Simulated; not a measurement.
The cost of calculations on C4H7BO

C4H7BO (SMILES BC(C=C)=CO) has 13 atoms, and is taken here as neutral and with spin multiplicity 1. A run at the CCSD(T)/def2-SVP level (119 basis functions) finished in 31 s, on 2 threads of an Intel Xeon at 2.5 GHz (Skylake/Cascade Lake). Every run below took under a minute.

Neighbour distances include: C–O 1.35 Å, C–C 1.35 to 1.47 Å, B–C 1.53 Å, O–H 0.97 Å. Single points, computed with an electronic-structure code. Hardware for each run: 2 threads of an Intel Xeon at 2.5 GHz (Skylake/Cascade Lake).

Method   Basis                       Energy (hartree)  Correlation energy (hartree)  Wall time  Notes
MP2      def2-TZVPP (284 functions)  −256.11825        −0.98140                      25 s       6 frozen orbitals
CCSD(T)  def2-SVP (119 functions)    −255.73041        −0.88411                      31 s       6 frozen orbitals

No ratio is drawn from the two times, since the runs differ in settings.

Another geometry was used too. Neighbour distances include: C–O 1.35 Å, C–C 1.33 to 1.47 Å, B–C 1.54 Å, O–H 0.96 Å. Single point, run with an electronic-structure code. Settings: def2-SVP (119 functions); no search from other starts. r²SCAN-D4 took 6.9 s on 2 threads of an Intel Xeon at 2.5 GHz (Skylake/Cascade Lake). Result: energy −256.30579 hartree, HOMO–LUMO gap 3.48 eV.

The CCSD(T)/def2-SVP run was launched with:
    dft run input.yaml --threads 2 --pin off --max-ram 5220MiB --events-out events.jsonl --progress --plain --runs-dir runs

Times are wall-clock times, each measured once on a shared host, where other jobs can slow it. The times of the program are those of a development build of December 2026. Unless noted, its times include a search for a lower state from other starts. Results belong to these settings; their convergence is not shown here.
